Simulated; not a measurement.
# C16H17AgN2S at 3 levels of theory: results, times and hardware

C16H17AgN2S has 37 atoms, and is taken here with a charge of −1 and with spin multiplicity 2. A run at the PBE0-D4/def2-TZVP level (737 basis functions) needed 29 s, on one NVIDIA H100 GPU and 2 threads of an AMD EPYC 7R13 (Zen 3). Every run below took under a minute.

Neighbour distances include: Ag–S 2.33 Å, C–S 1.83 Å, N–N 1.26 Å, C–N 1.41 Å. Single points, computed with an electronic-structure code. Settings: def2-TZVP (737 functions); unrestricted; no search from other starts; density fitting; core potential. Each run used one NVIDIA H100 GPU and 2 threads of an AMD EPYC 7R13 (Zen 3).

| Method | Energy (hartree) | Wall time | Notes |
| --- | --- | --- | --- |
| PBE-D4 | −1273.90076 | 14 s | started from an earlier run |
| PBE0-D4 | −1273.95609 | 29 s |  |
| r²SCAN0-D4 | −1274.41571 | 24 s | started from an earlier run |

No ratio to PBE-D4 is drawn for PBE0-D4 or r²SCAN0-D4, because of different settings or a start from an earlier run.

The PBE0-D4 run was launched with `dft run in.yaml --threads 2 --pin off --events-out ev --progress --plain --max-ram 32768MiB --backend cuda --devices 0, --max-vram 18GiB`.

Times are wall-clock times, each measured once on a host shared with other jobs, which makes it rough. Other jobs may have used the GPU too. The times of the program are those of a development build of December 2026. Results belong to these settings; their convergence is not shown here.
